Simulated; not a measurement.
# Timings for BSi2H6OF: HF and r²SCAN

BSi2H6OF (SMILES B[SiH](F)O[SiH3]) has 11 atoms, and is taken here as neutral and with spin multiplicity 1. A run at the r²SCAN-D4/def2-SVP level (108 basis functions) finished in 1.9 s, on 2 threads of an Intel Xeon Platinum 8259CL (Cascade Lake). Every run below took under ten seconds.

Neighbour distances include: Si–F 1.63 Å, Si–O 1.62 Å, B–Si 1.95 Å, Si–H 1.46 Å. Single points, run with an electronic-structure code. Each one ran with 2 threads of an Intel Xeon Platinum 8259CL (Cascade Lake).

| Method | Basis | Energy (hartree) | HOMO–LUMO gap (eV) | Wall time | Notes |
| --- | --- | --- | --- | --- | --- |
| r²SCAN-D4 | def2-SVP (108 functions) | −782.09615 | 3.64 | 1.9 s | no search from other starts |
| HF | STO-3G (39 functions) | −770.97722 | – | 0.28 s |  |

No cost ratio is given, since the runs differ in settings.

The r²SCAN-D4/def2-SVP run was launched with `dft run input.yaml --threads 2 --pin off --max-ram 4350MiB --events-out events.jsonl --progress --plain --runs-dir runs`.

Each time is the wall time of a single run on a host shared with other jobs, which makes it rough. The program was a development build of December 2026, and later builds may differ in speed. Unless noted, its times include a search for a lower state from other starts. The results hold for the settings shown, and need not be converged.
